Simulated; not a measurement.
# Timings for Mg2ZnTe3: PBE, HSE06 and more

The system is a crystal of composition Mg2ZnTe3. A run at the HSE06 level (6 atoms, 6×6×6 k mesh) finished in 3.1 min, on one NVIDIA H100 GPU and 2 threads of an AMD EPYC 7R13 (Zen 3). Every run below took under five minutes.

Cell: 6 atoms, space group I4/mmm, edges of 9.319 Å, angles of 154.2°, 154.2° and 36.8°, 25.46 Å³ per atom. Single points with forces and stress, run with an electronic-structure code. Settings: no spin polarisation.
- PBE (plane waves to 420 eV with PAW; 8×8×8 mesh; also bands on a path): 16 s on 2 threads of an AMD EPYC 7R13 (Zen 3); no gap, pressure 0.8 GPa, largest force 0.044 eV/Å
- r²SCAN (plane waves to 500 eV with PAW; 8×8×8 mesh): 25 s on 2 threads of an Arm Neoverse V1; no gap, pressure 0.0 GPa, largest force 0.002 eV/Å
- HSE06 (plane waves to 420 eV with PAW; 6×6×6 mesh; also bands on a path): 3.1 min on one NVIDIA H100 GPU and 2 threads of an AMD EPYC 7R13 (Zen 3); gap 0.06 eV, pressure −0.3 GPa, largest force 0.002 eV/Å

No ratio to PBE is drawn for r²SCAN or HSE06, since the runs differ in hardware and settings.

Starting cell: 6 atoms, space group I4/mmm, edges of 9.378 Å, angles of 154.3°, 154.3° and 36.7°, 25.91 Å³ per atom. Relaxation of cell and atoms, run with an electronic-structure code. Settings: plane waves to 500 eV with PAW; an 8×8×8 k mesh; no spin polarisation. r²SCAN took 80 s on 2 threads of an AMD EPYC 7R13 (Zen 3). Result: relaxed volume 25.46 Å³/atom, no gap.

The r²SCAN (relaxation) run was launched with `dft run input.yaml --threads 2 --pin off --max-ram 29491MiB --backend cpu --events-out ev --progress --plain --runs-dir out`.

Each time is the wall time of a single run on a host shared with other jobs, which makes it rough. Other jobs may have used the GPU too. The program was a development build of December 2026, and later builds may differ in speed. Gaps are read on the k mesh, which can miss the band edges. The results hold for the settings shown, and need not be converged.
